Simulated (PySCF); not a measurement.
The cost of calculations on C6H10N2

C6H10N2 (SMILES Cn1ccc(CN)c1) has 18 atoms, and is taken here as neutral and with spin multiplicity 1. An NMR calculation at the HSE06/pcSseg-1 level (186 basis functions) finished in 35 s in PySCF, on 1 thread of an Arm Neoverse V2.

Neighbour distances: C–N 1.36 to 1.46 Å, C–C 1.37 to 1.50 Å, N–H 1.02 Å, C–H 1.07 to 1.09 Å. NMR calculations, run with PySCF 2.14.0 (with in-house routines). Settings: density fitting.

Method  Basis                     Mean C shielding (ppm)  Mean H shielding (ppm)  HOMO–LUMO gap (eV)  Wall time  Hardware                   Notes
revPBE  MINI (50 functions)       140.1                   27.29                   3.74                7.6 s      1 thread, Arm Neoverse V2
HSE06   pcSseg-1 (186 functions)  90.1                    27.63                   6.16                35 s       1 thread, Arm Neoverse V2  continuum solvent, acetone
PBE0    pcSseg-1 (186 functions)  90.5                    27.83                   6.80                30 s       1 thread, Arm Neoverse V1  also fields on a grid

No ratio to revPBE/MINI is drawn for HSE06/pcSseg-1 or PBE0/pcSseg-1, since the runs differ in hardware or settings.

Times are wall-clock times, each measured once on a host shared with other jobs, which makes it rough. Results belong to these settings; their convergence is not shown here.
